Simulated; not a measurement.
How long does r²SCAN take for Y5F?

The system is a crystal of composition Y5F. A run at the r²SCAN level (6 atoms, 8×8×8 k mesh) took 61 s, on 1 thread of an Arm Neoverse V2. Every run below took under five minutes.

Cell: 6 atoms, space group I4/m, edges of 6.232 Å, angles of 99.5°, 99.5° and 132.1°, 27.37 Å³ per atom. Single points with forces and stress, run with an electronic-structure code. Settings: an 8×8×8 k mesh; no spin polarisation. Each run used 1 thread of an Arm Neoverse V2.

Method  Basis        Gap (eV)  Pressure (GPa)  Largest force (eV/Å)  Wall time  Notes
PBE     PAW, 420 eV  none      0.0             0.001                 2.6 min    also bands on a path, DOS, Bader charges, populations and fields on a grid
r²SCAN  PAW, 500 eV  none      0.2             0.157                 61 s

No ratio is drawn from the two times, since the runs differ in settings.

The r²SCAN run was launched with:
    dft run input.yaml --threads 1 --pin off --max-ram 2560MiB --backend cpu --events-out ev --progress --plain --runs-dir out

Times are wall-clock times, each measured once on a shared host, where other jobs can slow it. The program was a development build of December 2026, and later builds may differ in speed. Results belong to these settings; their convergence is not shown here.
